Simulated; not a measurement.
# Sr4O4: results and run times by method

Sr4O4 has 8 atoms, and is taken here with a charge of +1 and with spin multiplicity 2. A run at the PBE0-D4/def2-TZVP level (256 basis functions) took 47 s, on 4 threads of an Arm Neoverse V1. Every run below took under five minutes.

Neighbour distances: Sr–Sr 3.01 to 4.10 Å, Sr–O 2.19 to 2.41 Å. Single points, computed with an electronic-structure code. Settings: def2-TZVP (256 functions); unrestricted; no search from other starts; core potential. Each one ran with 4 threads of an Arm Neoverse V1.
- PBE-D4 (started from an earlier run): 15 s; energy −423.71994 hartree
- PBE0-D4: 47 s; energy −423.64711 hartree
- ωB97M-V (started from an earlier run): 1.9 min; energy −423.66149 hartree

No ratio to PBE-D4 is drawn for PBE0-D4 or ωB97M-V, because of different settings or a start from an earlier run.

The PBE0-D4 run was launched with `dft run in.yaml --threads 4 --pin off --events-out ev --progress --plain --max-ram 4787MiB`.

Each time is the wall time of a single run on a host shared with other jobs, which makes it rough. The times of the program are those of a development build of December 2026. Results belong to these settings; their convergence is not shown here.
